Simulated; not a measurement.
# C5H9GaO at 2 levels of theory: results, times and hardware

C5H9GaO has 16 atoms, and is taken here as neutral and with spin multiplicity 1. A run at the r²SCAN-D4/def2-SVP level (161 basis functions) finished in 2.6 s, on 4 threads of an Arm Neoverse V1. Every run below took under ten seconds.

Neighbour distances: Ga–C 2.16 Å, C–O 1.40 to 1.45 Å, C–C 1.34 to 1.50 Å, C–H 1.07 to 1.10 Å. No bond of normal length joins CH3Ga and C4H6O, which come within 2.37 Å. Single points, computed with an electronic-structure code. Hardware for each run: 4 threads of an Arm Neoverse V1.

| Method | Basis | Energy (hartree) | Wall time | Notes |
| --- | --- | --- | --- | --- |
| r²SCAN-D4 | def2-SVP (161 functions) | −2195.32839 | 2.6 s | no search from other starts |
| HF | STO-3G (57 functions) | −2166.86370 | 1.2 s |  |

No ratio is drawn from the two times, since the runs differ in settings.

The r²SCAN-D4/def2-SVP run was launched with `dft run input.yaml --threads 4 --pin off --max-ram 7830MiB --events-out events.jsonl --progress --plain --runs-dir runs`.

Each time is the wall time of a single run on a shared host, where other jobs can slow it. The times of the program are those of a development build of December 2026. Unless noted, its times include a search for a lower state from other starts. The results hold for the settings shown, and need not be converged.
